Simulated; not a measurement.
C2H9NSi: results and run times by method

C2H9NSi has 13 atoms, and is taken here as neutral and with spin multiplicity 1. A run at the CCSD(T)/def2-TZVPP level (261 basis functions) needed 3.8 min, on 4 threads of an AMD EPYC. Every run below took under five minutes.

Neighbour distances: Si–N 1.58 Å, C–N 1.42 Å, Si–H 1.48 to 1.49 Å, C–H 1.09 to 1.10 Å. No bond of normal length joins CH5NSi and CH4, which come within 3.05 Å. The geometry need not be a minimum. Single points, run with an electronic-structure code. Hardware for each run: 4 threads of an AMD EPYC.

Method     Basis                       Energy (hartree)  Correlation energy (hartree)  HOMO–LUMO gap (eV)  Wall time  Notes
BLYP-D4    def2-TZVPP (261 functions)  −425.83299        –                             –                   4.2 s
PBE-D4     def2-TZVPP (261 functions)  −425.55226        –                             –                   4.4 s
B97M-V     def2-TZVPP (261 functions)  −425.80140        –                             –                   14 s
r²SCAN-D4  def2-TZVPP (261 functions)  −425.77231        –                             –                   6.5 s
HF         STO-3G (33 functions)       −419.27887        –                             –                   0.35 s
B3LYP-D4   def2-TZVPP (261 functions)  −425.93231        –                             –                   4.5 s
PBE0-D4    def2-TZVPP (261 functions)  −425.59498        –                             5.29                5.5 s
ωB97M-V    def2-TZVPP (261 functions)  −425.77609        –                             –                   11 s
PBE-QIDH   def2-TZVPP (261 functions)  −425.48458        –                             –                   11 s       8 frozen orbitals
MP2        def2-QZVPP (511 functions)  −425.13312        −0.75398                      –                   57 s       8 frozen orbitals
RPA@PBE    def2-TZVPP (261 functions)  −425.53797        −1.22385                      –                   10 s       8 frozen orbitals
CCSD(T)    def2-TZVPP (261 functions)  −425.14965        −0.78680                      –                   3.8 min    8 frozen orbitals

With matching settings and hardware, PBE-QIDH/def2-TZVPP took about 2.4 times as long as PBE-D4/def2-TZVPP, RPA@PBE/def2-TZVPP about 2.3 times and CCSD(T)/def2-TZVPP about 52 times. No ratio to PBE-D4/def2-TZVPP is drawn for MP2/def2-QZVPP, since the runs differ in settings.

The CCSD(T)/def2-TZVPP run was launched with:
    dft run in.yaml --threads 4 --pin off --events-out ev --progress --plain --max-ram 9574MiB

Times are wall-clock times, each measured once on a host shared with other jobs, which makes it rough. The program was a development build of December 2026, and later builds may differ in speed. Unless noted, its times include a search for a lower state from other starts. The results hold for the settings shown, and need not be converged.
